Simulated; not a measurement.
The cost of calculations on C3H12B2OSi

C3H12B2OSi (SMILES COBCBC[SiH3]) has 19 atoms, and is taken here as neutral and with spin multiplicity 1. A run at the CCSD(T)/def2-SVP level (162 basis functions) finished in 43 s, on 4 threads of an Arm Neoverse V2. Every run below took under a minute.

Neighbour distances include: Si–C 1.91 Å, C–O 1.41 Å, B–O 1.35 Å, B–C 1.56 to 1.57 Å. Single points, run with an electronic-structure code. Each one ran with 4 threads of an Arm Neoverse V2.

Method   Basis                       Energy (hartree)  Correlation energy (hartree)  Wall time  Notes
MP2      def2-TZVPP (396 functions)  −534.99492        −1.08960                      10 s       11 frozen orbitals
CCSD(T)  def2-SVP (162 functions)    −534.53120        −1.00052                      43 s       11 frozen orbitals

No ratio is drawn from the two times, since the runs differ in settings.

Another geometry was used too. Neighbour distances include: Si–C 1.92 Å, C–O 1.40 Å, B–O 1.33 Å, B–C 1.55 to 1.59 Å. Single point, run with an electronic-structure code. Settings: def2-SVP (162 functions); no search from other starts. r²SCAN-D4 took 2.1 s on 4 threads of an Arm Neoverse V2. Result: energy −535.54013 hartree.

The CCSD(T)/def2-SVP run was launched with:
    dft run input.yaml --threads 4 --pin off --max-ram 7830MiB --events-out events.jsonl --progress --plain --runs-dir runs

Times are wall-clock times, each measured once on a host shared with other jobs, which makes it rough. The program was a development build of December 2026, and later builds may differ in speed. Unless noted, its times include a search for a lower state from other starts. The results hold for the settings shown, and need not be converged.
